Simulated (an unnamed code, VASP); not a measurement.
# Timings for MnB: PBE, HSE06 and more

The system is a crystal of composition MnB. A run at the HSE06 level (2 atoms, 8×8×8 k mesh) needed 3.4 min in the unnamed code, on 1 thread of an Intel Xeon at 2.5 GHz (Skylake/Cascade Lake).

Cell: 2 atoms, space group Pm-3m, edges of 2.528 Å, angles of 90°, 8.08 Å³ per atom. Single points with forces and stress, run with the unnamed code. Each one ran with 1 thread of an Intel Xeon at 2.5 GHz (Skylake/Cascade Lake).

| Method | Basis | k mesh | Gap (eV) | Pressure (GPa) | Net moment (μB) | Wall time | Notes |
| --- | --- | --- | --- | --- | --- | --- | --- |
| PBE | PAW, 420 eV | 16×16×16 | none | −3.7 | – | 5.5 s | no spin polarisation |
| r²SCAN | PAW, 500 eV | 16×16×16 | none | −10.2 | – | 9.0 s | no spin polarisation |
| HSE06 | PAW, 420 eV | 8×8×8 | none | 0.5 | 1.72 | 3.4 min | spin-polarised; also populations |

No ratio to PBE is drawn for r²SCAN or HSE06, since the runs differ in settings.

The cell is the same as above. Single points, computed with VASP 6.6.1.

| Method | Basis | k mesh | Gap (eV) | Pressure (GPa) | Net moment (μB) | Notes |
| --- | --- | --- | --- | --- | --- | --- |
| PBE | PAW (B, Mn_pv), 500 eV | 16×16×16 | none | 0.1 | 1.04 | spin-polarised; also populations and fields on a grid |
| r²SCAN | PAW (B, Mn_pv), 550 eV | 16×16×16 | none | −10.0 | – | no spin polarisation |
| HSE06 | PAW (B, Mn_pv), 420 eV | 8×8×8 | none | 0.0 | 1.72 | spin-polarised; also populations |

The HSE06 (unnamed code) run was launched with `dft run input.yaml --threads 1 --pin off --max-ram 2560MiB --backend cpu --events-out ev --progress --plain --runs-dir out`.

Each time is the wall time of a single run on a host shared with other jobs, which makes it rough. The unnamed code was a development build of December 2026, and later builds may differ in speed. Some runs may not have reached the lowest state. Results belong to these settings; their convergence is not shown here.
